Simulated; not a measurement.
# The cost of calculations on C5H8FNO

C5H8FNO (SMILES OC1=NCCC1CF) has 16 atoms, and is taken here as neutral and with spin multiplicity 1. A run at the CCSD(T)/def2-SVP level (152 basis functions) took 2.7 min, on 2 threads of an Arm Neoverse N1. Every run below took under five minutes.

Neighbour distances include: C–F 1.37 Å, C–O 1.33 Å, C–N 1.27 to 1.45 Å, C–C 1.51 to 1.54 Å. Single points, run with an electronic-structure code. Hardware for each run: 2 threads of an Arm Neoverse N1.
- MP2 (def2-TZVPP, 360 functions; 8 frozen orbitals): 34 s; energy −424.42198 hartree, correlation energy −1.50878 hartree
- CCSD(T) (def2-SVP, 152 functions; 8 frozen orbitals): 2.7 min; energy −423.72280 hartree, correlation energy −1.30341 hartree

No ratio is drawn from the two times, since the runs differ in settings.

Another geometry was used too. Neighbour distances include: C–F 1.37 Å, C–O 1.33 Å, C–N 1.26 to 1.44 Å, C–C 1.52 to 1.55 Å. Single point, computed with an electronic-structure code. Settings: def2-SVP (152 functions); no search from other starts. r²SCAN-D4 took 6.6 s on 2 threads of an Arm Neoverse N1. Result: energy −424.61360 hartree, HOMO–LUMO gap 6.22 eV.

The CCSD(T)/def2-SVP run was launched with `dft run input.yaml --threads 2 --pin off --max-ram 5220MiB --events-out events.jsonl --progress --plain --runs-dir runs`.

Each time is the wall time of a single run on a shared host, where other jobs can slow it. The times of the program are those of a development build of December 2026. Unless noted, its times include a search for a lower state from other starts. The results hold for the settings shown, and need not be converged.
